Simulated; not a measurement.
# What PBE and r²SCAN cost for Ca16F31

The system is a supercell of composition Ca16F31 with a charge of +1 per cell. A run at the r²SCAN level (47 atoms, 3×3×3 k mesh) finished in 3.0 min, on 4 threads of an Arm Neoverse V1. Every run below took under five minutes.

Starting cell: 47 atoms, edges of 9.836 Å, angles of 105.9°, 137.5° and 89.4°, 12.57 Å³ per atom. Relaxation of the atoms, computed with an electronic-structure code. Further output: populations and field gradients. Settings: plane waves to 420 eV with PAW; a 3×3×3 k mesh; no spin polarisation. PBE took 4.2 min on 4 threads of an Arm Neoverse V1. Result: gap 6.97 eV.

Cell: 47 atoms, edges of 9.836 Å, angles of 105.9°, 137.5° and 89.4°, 12.57 Å³ per atom. Its atoms' positions may differ from those above. Single point with forces, stress, populations, fields on a grid and field gradients, run with an electronic-structure code. Settings: plane waves to 500 eV with PAW; a 3×3×3 k mesh; no spin polarisation. r²SCAN took 3.0 min on 4 threads of an Arm Neoverse V1. Result: gap 7.57 eV, largest force 0.048 eV/Å.

The r²SCAN run was launched with `dft run input.yaml --threads 4 --pin off --max-ram 8192MiB --backend cpu --events-out ev --progress --plain --runs-dir out`.

Each time is the wall time of a single run on a host shared with other jobs, which makes it rough. The program was a development build of December 2026, and later builds may differ in speed. Gaps lie between the cell's highest filled and lowest empty level on the k mesh. The results hold for the settings shown, and need not be converged.
